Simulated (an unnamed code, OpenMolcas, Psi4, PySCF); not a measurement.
Timings for C3H3N: PBE and more

C3H3N has 7 atoms, and is taken here with a charge of +1 and with spin multiplicity 2.

Neighbour distances: C–N 1.15 Å, C–C 1.33 to 1.42 Å, C–H 1.08 Å. Single points, run with Psi4 1.11. Settings: 6-311+G** (106 functions); unrestricted.

Method      Energy (hartree)  Correlation energy (hartree)  Wall time  Hardware                                             Notes
PBE         −170.26525        –                             33 s       1 thread, AMD EPYC 9R45 (Zen 5)                      also forces
M06-L       −170.45770        –                             54 s       1 thread, Intel Xeon 6975P-C (Granite Rapids)
r²SCAN      −170.37787        –                             84 s       1 thread, AMD EPYC 9R45 (Zen 5)                      also forces
HF          −169.45911        –                             3.9 s      1 thread, AMD EPYC 9R45 (Zen 5)
CAM-B3LYP   −170.38589        –                             31 s       1 thread, Intel Xeon 6975P-C (Granite Rapids)
ωB97M-V     −170.41162        –                             2.4 min    1 thread, Intel Xeon 6975P-C (Granite Rapids)
ωB97X       −170.42528        –                             33 s       1 thread, Intel Xeon 6975P-C (Granite Rapids)
DSD-PBEP86  −170.12122        –                             33 s       1 thread, AMD EPYC 9R45 (Zen 5)                      4 frozen orbitals; density fitting for correlation
MP2         −169.96144        −0.50233                      8.4 s      1 thread, AMD EPYC 9R45 (Zen 5)                      4 frozen orbitals
MP3         −169.98850        −0.52938                      23 s       1 thread, AMD EPYC 9R45 (Zen 5)                      4 frozen orbitals
CCSD        −170.00543        −0.54632                      2.6 min    1 thread, Intel Xeon Platinum 8259CL (Cascade Lake)  4 frozen orbitals

On like hardware and at like settings, MP3 took about 2.8 times as long as MP2. No ratio to MP2 is drawn for CCSD, since the runs differ in hardware. ⟨S²⟩ of the unrestricted determinant reaches 0.94, against 0.75 for a pure spin state. MP2 gives 92 % of the correlation energy of CCSD. The T1 diagnostic reaches 0.048, so coupled cluster is less dependable here than usual.

The geometry is the same as above. Single points, run with PySCF 2.14.0. Settings: 6-311+G** (106 functions); unrestricted. Each one ran with 1 thread of an Arm Neoverse V2.

Method   Energy (hartree)  Correlation energy (hartree)  Notes
PBE      −170.26525        –
r²SCAN   −170.37789        –
B3LYP    −170.48573        –
B2PLYP   −170.31185        –                             4 frozen orbitals
CCSD(T)  −170.02988        −0.57077                      4 frozen orbitals

⟨S²⟩ of the unrestricted determinant reaches 0.94, against 0.75 for a pure spin state.

The geometry is the same as above. Single points, run with OpenMolcas 26.06. Settings: 6-311+G** (106 functions); unrestricted. Each run used 1 thread of an Arm Neoverse V2.

Method  Energy (hartree)
PBE     −170.26525
r²SCAN  −170.37787
HF      −169.45911
PBE0    −170.26945

⟨S²⟩ of the unrestricted determinant reaches 0.94, against 0.75 for a pure spin state.

Neighbour distances: C–N 1.15 Å, C–C 1.33 to 1.42 Å, C–H 1.08 Å. Single points, run with the unnamed code. Settings: unrestricted. Each run used 4 threads of an Arm Neoverse V1.

Method     Basis                       Energy (hartree)  Correlation energy (hartree)  Notes
PBE-D4     def2-TZVPP (166 functions)  −170.28843        –
r²SCAN-D4  def2-TZVPP (166 functions)  −170.40065        –
ωB97M-V    def2-TZVPP (166 functions)  −170.43414        –
B2PLYP     def2-TZVPP (166 functions)  −170.35639        –                             4 frozen orbitals
MP2        def2-QZVPP (318 functions)  −170.10572        −0.61544                      4 frozen orbitals
CCSD(T)    def2-TZVPP (166 functions)  −170.13022        −0.64702                      4 frozen orbitals

No ratio to PBE-D4/def2-TZVPP is drawn for the higher levels, because of different settings or searches for a lower state. ⟨S²⟩ of the unrestricted determinant reaches 0.94, against 0.75 for a pure spin state.

The CCSD(T)/def2-TZVPP run was launched with:
    dft run in.yaml --threads 4 --pin off --events-out ev --progress --plain --max-ram 10444MiB

Each time is the wall time of a single run on a shared host, where other jobs can slow it. Results belong to these settings; their convergence is not shown here.
